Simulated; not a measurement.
# Ni3O4: results and run times by method

The system is a crystal of composition Ni3O4. A relaxation of cell and atoms at the r²SCAN level (7 atoms, 8×8×12 k mesh) took 6.1 min, on 4 threads of an Arm Neoverse V2.

Starting cell: 7 atoms, space group Cmmm, edges of 5.048, 5.048 and 2.884 Å, angles of 90°, 90° and 107.7°, 10.00 Å³ per atom. Relaxations of cell and atoms, run with an electronic-structure code. Further output: populations. Settings: an 8×8×12 k mesh; spin-polarised.

| Method | Basis | Relaxed volume (Å³/atom) | Gap (eV) | Wall time | Hardware |
| --- | --- | --- | --- | --- | --- |
| PBE | PAW, 420 eV | 10.01 | 0.17 | 13 min | 1 thread, Arm Neoverse V2 |
| r²SCAN | PAW, 500 eV | 9.76 | 0.64 | 6.1 min | 4 threads, Arm Neoverse V2 |

No ratio is drawn from the two times, since the runs differ in hardware and settings.

The r²SCAN run was launched with `dft run input.yaml --threads 4 --pin off --max-ram 8192MiB --backend cpu --events-out ev --progress --plain --runs-dir out`.

Times are wall-clock times, each measured once on a host shared with other jobs, which makes it rough. The program was a development build of December 2026, and later builds may differ in speed. With spin, its times can include a search for a lower state. Gaps are read on the k mesh, which can miss the band edges. Some runs may not have reached the lowest state. The results hold for the settings shown, and need not be converged.
